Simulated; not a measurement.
# How long does CCSD(T) take for CH8BGaSi?

CH8BGaSi has 12 atoms, and is taken here as neutral and with spin multiplicity 1. A run at the CCSD(T)/def2-TZVPP level (264 basis functions) needed 3.2 min, on 4 threads of an Arm Neoverse V2.

Neighbour distances include: Ga–Si 2.90 Å, Ga–B 2.21 Å, Si–C 1.88 Å, B–Si 2.05 Å. Single points, computed with an electronic-structure code. Hardware for each run: 4 threads of an Arm Neoverse V2.

| Method | Basis | Energy (hartree) | Correlation energy (hartree) | HOMO–LUMO gap (eV) | Dipole (D) | Wall time | Notes |
| --- | --- | --- | --- | --- | --- | --- | --- |
| PBE-D4 | def2-TZVPP (264 functions) | −2281.60944 | – | 4.20 | 1.29 | 3.1 s | also forces |
| r²SCAN-D4 | def2-TZVPP (264 functions) | −2282.06815 | – | 4.62 | 1.18 | 6.5 s | also forces |
| PBE0-D4 | def2-TZVPP (264 functions) | −2281.69304 | – | 5.89 | – | 4.0 s |  |
| ωB97M-V | def2-TZVPP (264 functions) | −2281.96767 | – | 9.66 | 1.49 | 15 s | also forces |
| ωB97X-V | def2-TZVPP (264 functions) | −2281.90586 | – | 9.92 | – | 11 s |  |
| B2PLYP | def2-TZVPP (264 functions) | −2281.58592 | – | – | – | 7.0 s | 16 frozen orbitals |
| MP2 | def2-QZVPP (513 functions) | −2280.39502 | −0.93661 | – | – | 33 s | 16 frozen orbitals |
| CCSD(T) | def2-TZVPP (264 functions) | −2280.14450 | −0.73822 | – | – | 3.2 min | 16 frozen orbitals |

With matching settings and hardware, r²SCAN-D4/def2-TZVPP took about 2.1 times as long as PBE-D4/def2-TZVPP, and ωB97M-V/def2-TZVPP about 4.9 times. No ratio to PBE-D4/def2-TZVPP is drawn for the other higher levels, since the runs differ in settings.

The CCSD(T)/def2-TZVPP run was launched with `dft run in.yaml --threads 4 --pin off --events-out ev --progress --plain --max-ram 10444MiB`.

Each time is the wall time of a single run on a shared host, where other jobs can slow it. The times of the program are those of a development build of December 2026. Unless noted, its times include a search for a lower state from other starts. Results belong to these settings; their convergence is not shown here.
